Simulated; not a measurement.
# Ti23O47F at 2 levels of theory: results, times and hardware

The system is a supercell of composition Ti23O47F with a charge of +1 per cell. A run at the HSE06 level (71 atoms, 1×1×1 shifted k mesh) took 23 s, on one NVIDIA GB200 GPU and 8 threads of an Arm Neoverse V2. Every run below took under a minute.

Cell: 71 atoms, edges of 9.183, 9.183 and 8.817 Å, angles of 90°, 10.47 Å³ per atom. Single point with forces, populations and analysis of states, computed with an electronic-structure code. Settings: plane waves to 420 eV with PAW; a 1×1×1 shifted k mesh; no spin polarisation; symmetry off. HSE06 took 23 s on one NVIDIA GB200 GPU and 8 threads of an Arm Neoverse V2. Result: gap 0.29 eV, largest force 0.432 eV/Å.

At one k point in this cell, the results of HSE06 may be off.

Starting cell: 71 atoms, edges of 9.183, 9.183 and 8.817 Å, angles of 90°, 10.47 Å³ per atom. Its atoms' positions may differ from those above. Relaxation of the atoms, run with an electronic-structure code. Further output: populations. Settings: plane waves to 420 eV with PAW; a 1×1×1 shifted k mesh; no spin polarisation; symmetry off. PBEsol took 10 s on one NVIDIA GB200 GPU and 8 threads of an Arm Neoverse V2. Result: gap 0.04 eV.

The HSE06 run was launched with `dft run in.yaml --threads 8 --pin off --max-ram 118750MiB --runs-dir r --events-out ev --progress --plain --backend cuda --devices 0, --max-vram 170GiB`.

Times are wall-clock times, each measured once on a host shared with other jobs, which makes it rough. Other jobs may have used the GPU too. The program was a development build of December 2026, and later builds may differ in speed. Gaps lie between the cell's highest filled and lowest empty level on the k mesh. The 1×1×1 mesh is coarse, and a denser one would cost more. Results belong to these settings; their convergence is not shown here.
